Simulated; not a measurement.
# How long does CCSD(T) take for C3H4N?

C3H4N has 8 atoms, and is taken here with a charge of +1 and with spin multiplicity 1. A run at the CCSD(T)/def2-TZVPP level (180 basis functions) needed 43 s, on 2 threads of an Arm Neoverse V2. Every run below took under a minute.

Neighbour distances: C–N 1.29 Å, C–C 1.20 to 1.39 Å, N–H 1.01 Å, C–H 1.07 to 1.09 Å. Single points, run with an electronic-structure code. Settings: def2-TZVPP (180 functions). Each run used 2 threads of an Arm Neoverse V2.

| Method | Energy (hartree) | Correlation energy (hartree) | HOMO–LUMO gap (eV) | Wall time | Notes |
| --- | --- | --- | --- | --- | --- |
| PBE-D4 | −170.98409 | – | – | 1.6 s |  |
| r²SCAN-D4 | −171.09480 | – | – | 3.2 s |  |
| B3LYP-D4 | −171.20917 | – | – | 2.6 s |  |
| PBE0-D4 | −170.98987 | – | 5.80 | 2.2 s |  |
| ωB97M-V | −171.12563 | – | – | 7.0 s |  |
| CCSD(T) | −170.83129 | −0.69911 | – | 43 s | 4 frozen orbitals |

On like hardware and at like settings, r²SCAN-D4 took about 2.0 times as long as PBE-D4, ωB97M-V about 4.4 times and CCSD(T) about 27 times.

The CCSD(T) run was launched with `dft run in.yaml --threads 2 --pin off --events-out ev --progress --plain --max-ram 4352MiB`.

Each time is the wall time of a single run on a host shared with other jobs, which makes it rough. The times of the program are those of a development build of December 2026. Unless noted, its times include a search for a lower state from other starts. Results belong to these settings; their convergence is not shown here.
